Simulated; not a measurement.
# CuGaP2H5: results and run times by method

CuGaP2H5 (SMILES P[PH2+][Cu-][GaH+]) has 9 atoms, and is taken here with a charge of +1 and with spin multiplicity 1. A run at the CCSD(T)/def2-SVP level (124 basis functions) needed 32 s, on 2 threads of an Arm Neoverse V1.

Neighbour distances include: Cu–Ga 2.21 Å, Cu–P 2.22 Å, P–P 2.24 Å, Ga–H 1.58 Å. Single points, computed with an electronic-structure code. Each run used 2 threads of an Arm Neoverse V1.

| Method | Basis | Energy (hartree) | Correlation energy (hartree) | HOMO–LUMO gap (eV) | Wall time | Notes |
| --- | --- | --- | --- | --- | --- | --- |
| PBE0 | def2-TZVPD (233 functions) | −4250.14255 | – | 5.08 | 16 s | also forces |
| MP2 | def2-TZVPP (266 functions) | −4247.79946 | −1.40453 | – | 12 s | 24 frozen orbitals |
| CCSD(T) | def2-SVP (124 functions) | −4246.55449 | −0.87710 | – | 32 s | 24 frozen orbitals |

No ratio to PBE0/def2-TZVPD is drawn for MP2/def2-TZVPP or CCSD(T)/def2-SVP, since the runs differ in settings.

Another geometry was used too. Neighbour distances include: Cu–Ga 2.44 Å, Cu–P 2.33 Å, P–P 2.17 Å, Ga–H 1.66 Å. Single point, run with an electronic-structure code. Settings: def2-SVP (124 functions); no search from other starts. r²SCAN-D4 took 3.6 s on 2 threads of an Arm Neoverse V1. Result: energy −4250.09735 hartree.

The CCSD(T)/def2-SVP run was launched with `dft run input.yaml --threads 2 --pin off --max-ram 4350MiB --events-out events.jsonl --progress --plain --runs-dir runs`.

Each time is the wall time of a single run on a shared host, where other jobs can slow it. The program was a development build of December 2026, and later builds may differ in speed. Unless noted, its times include a search for a lower state from other starts. The results hold for the settings shown, and need not be converged.
